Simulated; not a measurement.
# Sc3Al5N8 at 2 levels of theory: results, times and hardware

The system is a periodic cell of composition Sc3Al5N8. A run at the HSE06 level (96 atoms, 1×1×1 k mesh) took 6.8 min, on 7 threads of an Arm Neoverse V2. Every run below took under ten minutes.

Cell: 96 atoms, space group P1, edges of 9.838, 11.411 and 9.967 Å, angles of 90°, 11.65 Å³ per atom. Single point with forces, populations and analysis of states, computed with an electronic-structure code. Settings: plane waves to 420 eV with PAW; a 1×1×1 k mesh; no spin polarisation. HSE06 took 6.8 min on 7 threads of an Arm Neoverse V2. Result: gap 4.70 eV, largest force 0.318 eV/Å.

Starting cell: 96 atoms, space group P1, edges of 10.000, 11.547 and 9.564 Å, angles of 90°, 11.50 Å³ per atom. Relaxation of the atoms and part of the cell, run with an electronic-structure code. Further output: populations. Settings: plane waves to 420 eV with PAW; a 1×1×1 shifted k mesh; no spin polarisation. PBEsol took 86 s on 7 threads of an Arm Neoverse V2. Result: relaxed volume 11.65 Å³/atom, gap 3.51 eV.

Times are wall-clock times, each measured once on a host shared with other jobs, which makes it rough. The program was a development build of December 2026, and later builds may differ in speed. Gaps are read on the k mesh, which can miss the band edges. The results hold for the settings shown, and need not be converged.
